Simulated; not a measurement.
The cost of calculations on Mo2O6

Mo2O6 has 8 atoms, and is taken here as neutral and with spin multiplicity 1. A run at the CCSD(T)/def2-SVP level (146 basis functions) needed 96 s, on 4 threads of an Arm Neoverse V2, building on an earlier run. Every run below took under five minutes.

Neighbour distances: Mo–Mo 2.88 Å, Mo–O 1.69 to 1.92 Å. Single points, run with an electronic-structure code. Settings: no search from other starts; core potential; started from an earlier run. Each one ran with 4 threads of an Arm Neoverse V2.

Method      Basis                      Energy (hartree)  Correlation energy (hartree)  HOMO–LUMO gap (eV)  Wall time  Notes
PBE-D4      def2-TZVP (266 functions)  −587.95485        –                             2.70                3.8 s      also forces
r²SCAN-D4   def2-TZVP (266 functions)  −588.18054        –                             3.11                6.5 s
B3LYP-D4    def2-TZVP (266 functions)  −588.32302        –                             4.51                6.0 s
PBE0-D4     def2-TZVP (266 functions)  −587.76183        –                             5.03                5.5 s
r²SCAN0-D4  def2-TZVP (266 functions)  −587.91634        –                             5.31                8.5 s
B2PLYP      def2-TZVP (266 functions)  −587.82394        –                             –                   10 s       6 frozen orbitals
MP2         def2-TZVP (266 functions)  −587.07923        −2.55160                      –                   6.5 s      6 frozen orbitals
RPA@PBE     def2-TZVP (266 functions)  −587.79436        −3.43229                      –                   11 s       6 frozen orbitals
CCSD(T)     def2-SVP (146 functions)   −585.91295        −2.01823                      –                   96 s       6 frozen orbitals

No ratio to PBE-D4/def2-TZVP is drawn for the higher levels, since the runs differ in settings.

The CCSD(T)/def2-SVP run was launched with:
    dft run in.yaml --threads 4 --pin off --events-out ev --progress --plain --max-ram 4787MiB

Each time is the wall time of a single run on a shared host, where other jobs can slow it. The program was a development build of December 2026, and later builds may differ in speed. Results belong to these settings; their convergence is not shown here.
